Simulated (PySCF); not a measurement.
# C6H7F3: results and run times by method

C6H7F3 (SMILES CC1CC1=CC(F)(F)F) has 16 atoms, and is taken here as neutral and with spin multiplicity 1. An NMR calculation at the PBE0/ANO-RCC-VDZP level (161 basis functions) took 42 s in PySCF, on 1 thread of an Arm Neoverse V1. Every run below took under a minute.

Neighbour distances: C–F 1.34 to 1.35 Å, C–C 1.31 to 1.52 Å, C–H 1.08 to 1.09 Å. NMR calculations, run with PySCF 2.14.0 (with in-house routines). Settings: density fitting. Each one ran with 1 thread of an Arm Neoverse V1.

| Method | Basis | Mean C shielding (ppm) | Mean H shielding (ppm) | HOMO–LUMO gap (eV) | Wall time | Notes |
| --- | --- | --- | --- | --- | --- | --- |
| PBE0 | ANO-RCC-VDZP (161 functions) | 118.1 | 29.64 | 7.61 | 42 s | continuum solvent, chloroform |
| WP04 | pcSseg-1 (188 functions) | 99.2 | 30.01 | 6.58 | 25 s | also field gradients |

No ratio is drawn from the two times, since the runs differ in settings.

Times are wall-clock times, each measured once on a shared host, where other jobs can slow it. The results hold for the settings shown, and need not be converged.
